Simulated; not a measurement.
# How long does CCSD(T) take for C6H5CuN2S?

C6H5CuN2S has 15 atoms, and is taken here as neutral and with spin multiplicity 1. A run at the CCSD(T)/def2-SVP level (186 basis functions) needed 2.7 min, on 4 threads of an Arm Neoverse V1, building on an earlier run. Every run below took under five minutes.

Neighbour distances include: Cu–N 1.79 to 1.86 Å, C–S 1.60 Å, C–N 1.19 to 1.35 Å, C–C 1.39 to 1.40 Å. Single points, run with an electronic-structure code. Settings: no search from other starts. Hardware for each run: 4 threads of an Arm Neoverse V1.

| Method | Basis | Energy (hartree) | Correlation energy (hartree) | HOMO–LUMO gap (eV) | Wall time | Notes |
| --- | --- | --- | --- | --- | --- | --- |
| PBE-D4 | def2-SVP (186 functions) | −2378.50740 | – | 1.14 | 3.9 s | started from an earlier run |
| r²SCAN-D4 | def2-TZVP (360 functions) | −2379.85150 | – | 1.56 | 18 s | started from an earlier run |
| HF | STO-3G (72 functions) | −2348.20525 | – | 5.97 | 1.4 s |  |
| PBE0-D4 | def2-SVP (186 functions) | −2378.54920 | – | 2.78 | 6.5 s | started from an earlier run |
| PBE-QIDH | def2-TZVP (360 functions) | −2378.84747 | – | – | 30 s | 22 frozen orbitals; started from an earlier run |
| RPA@PBE | def2-SVP (186 functions) | −2377.09620 | −2.28768 | – | 7.0 s | 22 frozen orbitals; started from an earlier run |
| CCSD(T) | def2-SVP (186 functions) | −2376.53933 | −1.61878 | – | 2.7 min | 22 frozen orbitals; started from an earlier run |

No ratio to PBE-D4/def2-SVP is drawn for the higher levels, because of different settings or a start from an earlier run.

The CCSD(T)/def2-SVP run was launched with `dft run in.yaml --threads 4 --pin off --events-out ev --progress --plain --max-ram 4787MiB`.

Times are wall-clock times, each measured once on a shared host, where other jobs can slow it. The program was a development build of December 2026, and later builds may differ in speed. Results belong to these settings; their convergence is not shown here.
